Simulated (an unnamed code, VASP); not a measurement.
The cost of calculations on I

The system is a periodic cell of composition I. A run at the HSE06 level (1 atom, 4×4×6 k mesh) took 7.3 min in VASP, with 1 MPI rank on an Intel Xeon Platinum 8488C (Sapphire Rapids). Every run below took under ten minutes.

Cell: 1 atom, edges of 4.492, 4.492 and 2.880 Å, angles of 108.5°, 108.5° and 111.2°, 44.81 Å³ per atom. Single points, computed with VASP 6.6.1. Settings: no spin polarisation.

Method  Basis            k mesh  Gap (eV)  Pressure (GPa)  Wall time  Hardware                                                 Notes
PBE     PAW (I), 520 eV  4×4×6   none      0.9             17 s       1 MPI rank, Intel Xeon Platinum 8488C (Sapphire Rapids)
PBEsol  PAW (I), 520 eV  4×4×6   none      −0.5            8.3 s      1 MPI rank, Intel Xeon Platinum 8488C (Sapphire Rapids)
r²SCAN  PAW (I), 520 eV  4×4×6   none      0.3             40 s       1 MPI rank, Intel Xeon Platinum 8488C (Sapphire Rapids)
HF      PAW (I), 400 eV  2×2×2   none      1.5             36 s       1 MPI rank, Intel Xeon Platinum 8259CL (Cascade Lake)    also fields on a grid
HSE06   PAW (I), 520 eV  4×4×6   none      0.1             7.3 min    1 MPI rank, Intel Xeon Platinum 8488C (Sapphire Rapids)
PBE0    PAW (I), 520 eV  4×4×6   none      −0.1            6.6 min    1 MPI rank, Intel Xeon Platinum 8488C (Sapphire Rapids)  also fields on a grid

With matching settings and hardware, r²SCAN took about 4.8 times as long as PBEsol. No ratio to PBEsol is drawn for HSE06 or PBE0, since the runs differ in settings. The times of r²SCAN, HF, HSE06 and PBE0 include a first step with PBE, which took 6.9 s, 8.8 s, 9.4 s and 8.5 s.

The cell is the same as above. Single points with forces and stress, run with the unnamed code. Settings: no spin polarisation.

Method      Basis        k mesh    Gap (eV)  Pressure (GPa)  Hardware                          Notes
PBE-D3(BJ)  PAW, 420 eV  12×12×18  none      0.4             1 thread, Arm Neoverse N1         also populations
r²SCAN      PAW, 500 eV  4×4×6     none      0.3             2 threads, AMD EPYC 9R45 (Zen 5)  also DOS
PBE0        PAW, 420 eV  4×4×6     none      0.2             2 threads, AMD EPYC 9R45 (Zen 5)  also DOS

No ratio to PBE-D3(BJ) is drawn for r²SCAN or PBE0, since the runs differ in hardware and settings.

Each step of the HSE06 run was launched with:
    mpirun -np 1 vasp_std > vasp.out

Each time is the wall time of a single run on a host shared with other jobs, which makes it rough. The unnamed code was a development build of December 2026. The 2×2×2 mesh is coarse, and a denser one would cost more. Results belong to these settings; their convergence is not shown here.
